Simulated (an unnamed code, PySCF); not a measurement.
# What r²SCAN cost for C5H7BF2O

C5H7BF2O (SMILES CC1CC(B(F)F)C1=O) has 16 atoms, and is taken here as neutral and with spin multiplicity 1.

Neighbour distances include: C–O 1.19 Å, B–F 1.31 to 1.32 Å, C–C 1.51 to 1.55 Å, B–C 1.57 Å. Single points, computed with the unnamed code. Each one ran with 4 threads of an Arm Neoverse V1.

| Method | Basis | Energy (hartree) | Wall time | Notes |
| --- | --- | --- | --- | --- |
| r²SCAN-D4 | def2-SVP (161 functions) | −493.99028 | 2.4 s | no search from other starts |
| HF | STO-3G (52 functions) | −485.51390 | 0.26 s |  |

No ratio is drawn from the two times, since the runs differ in settings.

Another geometry was used too. Neighbour distances include: B–F 1.31 to 1.32 Å, C–O 1.19 Å, C–C 1.51 to 1.55 Å, B–C 1.57 Å. NMR calculation with field gradients, run with PySCF 2.14.0 (with in-house routines). Settings: pcSseg-1 (188 functions); density fitting; PBE0. Result: mean C shielding 115.0 ppm, mean H shielding 29.63 ppm, HOMO–LUMO gap 6.40 eV.

The r²SCAN-D4/def2-SVP run was launched with `dft run input.yaml --threads 4 --pin off --max-ram 7830MiB --events-out events.jsonl --progress --plain --runs-dir runs`.

Each time is the wall time of a single run on a shared host, where other jobs can slow it. The unnamed code was a development build of December 2026, and later builds may differ in speed. Unless noted, its times include a search for a lower state from other starts. The results hold for the settings shown, and need not be converged.
